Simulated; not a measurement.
# How long does CCSD(T) take for C2H4Br2?

C2H4Br2 (SMILES CC(Br)Br) has 8 atoms, and is taken here as neutral and with spin multiplicity 3, which need not be its ground state. A run at the CCSD(T)/def2-SVP level (112 basis functions) took 7.9 min, on 1 thread of an Arm Neoverse V2. Every run below took under ten minutes.

Neighbour distances: C–Br 1.94 Å, C–C 1.50 Å, C–H 1.09 Å. Single points, computed with an electronic-structure code. Settings: def2-SVP (112 functions); unrestricted. Hardware for each run: 1 thread of an Arm Neoverse V2.

| Method | Energy (hartree) | Correlation energy (hartree) | Wall time | Notes |
| --- | --- | --- | --- | --- |
| BLYP | −5226.06446 | – | 31 s |  |
| PBE | −5225.18574 | – | 34 s |  |
| r²SCAN | −5225.99958 | – | 84 s |  |
| HF | −5222.00815 | – | 43 s |  |
| BHLYP | −5225.97414 | – | 83 s |  |
| CAM-B3LYP | −5226.24623 | – | 85 s |  |
| PBE0 | −5225.36762 | – | 59 s |  |
| MP2 | −5222.73946 | −0.73131 | 74 s | 20 frozen orbitals |
| CCSD(T) | −5222.79255 | −0.78440 | 7.9 min | 20 frozen orbitals |

No ratio to PBE is drawn for the higher levels, because of different settings or searches for a lower state. MP2 gives 93 % of the correlation energy of CCSD(T).

The CCSD(T) run was launched with `dft run job.yaml --threads 1 --pin off --max-ram 3480MiB --events-out events.jsonl --progress --plain --runs-dir runs`.

Times are wall-clock times, each measured once on a shared host, where other jobs can slow it. The times of the program are those of a development build of December 2026. Unless noted, its times include a search for a lower state from other starts. Results belong to these settings; their convergence is not shown here.
